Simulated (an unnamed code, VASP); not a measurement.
# InBiS3: results and run times by method

The system is a crystal of composition InBiS3. A relaxation of cell and atoms at the r²SCAN+rVV10 level (10 atoms, 6×6×4 k mesh) finished in 92 s in the unnamed code, on 4 threads of an Arm Neoverse V1.

Starting cell: 10 atoms, space group P6_3/mmc, edges of 6.535, 6.535 and 6.624 Å, angles of 90°, 90° and 120°, 24.50 Å³ per atom. Relaxation of cell and atoms, computed with the unnamed code. Settings: plane waves to 500 eV with PAW; a 6×6×4 k mesh; no spin polarisation. r²SCAN+rVV10 took 92 s on 4 threads of an Arm Neoverse V1. Result: relaxed volume 25.40 Å³/atom, no gap.

The cell is the same as at the start above. Single point with forces and stress, computed with VASP 6.6.1. Settings: plane waves to 500 eV with PAW (Bi_d, In_d, S); a 6×6×6 k mesh; no spin polarisation; PBEsol. Result: no gap, pressure 0.0 GPa.

The r²SCAN+rVV10 run was launched with `dft run input.yaml --threads 4 --pin off --max-ram 4608MiB --backend cpu --events-out ev --progress --plain --runs-dir out`.

Times are wall-clock times, each measured once on a host shared with other jobs, which makes it rough. The times of the unnamed code are those of a development build of December 2026. Results belong to these settings; their convergence is not shown here.
